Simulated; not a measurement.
# CHAlFSi at 2 levels of theory: results, times and hardware

CHAlFSi (SMILES [F][AlH][C]#[Si-]) has 5 atoms, and is taken here with a charge of −1 and with spin multiplicity 3, which need not be its ground state. A run at the PBE0/def2-TZVPD level (172 basis functions) took 35 s, on 1 thread of an Intel Xeon 6975P-C (Granite Rapids). Every run below took under a minute.

Neighbour distances: Al–F 1.73 Å, Si–C 1.67 Å, Al–C 1.84 Å, Al–H 1.60 Å. Single point, run with an electronic-structure code. Settings: def2-TZVPD (172 functions); unrestricted. PBE0 took 35 s on 1 thread of an Intel Xeon 6975P-C (Granite Rapids). Result: energy −670.13176 hartree.

Another geometry was used too. Neighbour distances: Al–F 1.72 Å, Si–C 1.67 Å, Al–C 1.85 Å, Al–H 1.61 Å. Single point, computed with an electronic-structure code. Settings: def2-SVPD (99 functions); unrestricted; no search from other starts. r²SCAN-D4 took 13 s on 1 thread of an Intel Xeon 6975P-C (Granite Rapids). Result: energy −670.05813 hartree.

The highest filled level lies above zero in at least one run, where the extra charge is then held only by the finite basis.

The PBE0/def2-TZVPD run was launched with `dft run input.yaml --threads 1 --pin off --max-ram 2610MiB --events-out events.jsonl --progress --plain --runs-dir runs`.

Times are wall-clock times, each measured once on a shared host, where other jobs can slow it. The program was a development build of December 2026, and later builds may differ in speed. Unless noted, its times include a search for a lower state from other starts. The results hold for the settings shown, and need not be converged.
